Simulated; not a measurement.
# Timings for FeSi95C96: PBEsol and HSE06

The system is a supercell of composition FeSi95C96. A run at the HSE06 level (192 atoms, 1×1×1 shifted k mesh) took 2.2 min, on one NVIDIA GB300 GPU and 8 threads of an Arm Neoverse V2. Every run below took under five minutes.

Cell: 192 atoms, edges of 12.312, 15.994 and 10.076 Å, angles of 90°, 10.33 Å³ per atom. Single point with forces, populations and analysis of states, computed with an electronic-structure code. Settings: plane waves to 420 eV with PAW; a 1×1×1 shifted k mesh; no spin polarisation; symmetry off. HSE06 took 2.2 min on one NVIDIA GB300 GPU and 8 threads of an Arm Neoverse V2. Result: gap 2.97 eV, largest force 0.247 eV/Å.

Starting cell: 192 atoms, edges of 12.312, 15.994 and 10.076 Å, angles of 90°, 10.33 Å³ per atom. Its atoms' positions may differ from those above. Relaxation of the atoms, run with an electronic-structure code. Further output: populations. Settings: plane waves to 420 eV with PAW; a 1×1×1 shifted k mesh; no spin polarisation; symmetry off. PBEsol took 15 s on one NVIDIA GB300 GPU and 8 threads of an Arm Neoverse V2. Result: gap 1.02 eV.

The HSE06 run was launched with `dft run in.yaml --threads 8 --pin off --max-ram 118750MiB --runs-dir r --events-out ev --progress --plain --backend cuda --devices 0,`.

Times are wall-clock times, each measured once on a host shared with other jobs, which makes it rough. Other jobs may have used the GPU too. The program was a development build of December 2026, and later builds may differ in speed. Gaps lie between the cell's highest filled and lowest empty level on the k mesh. The results hold for the settings shown, and need not be converged.
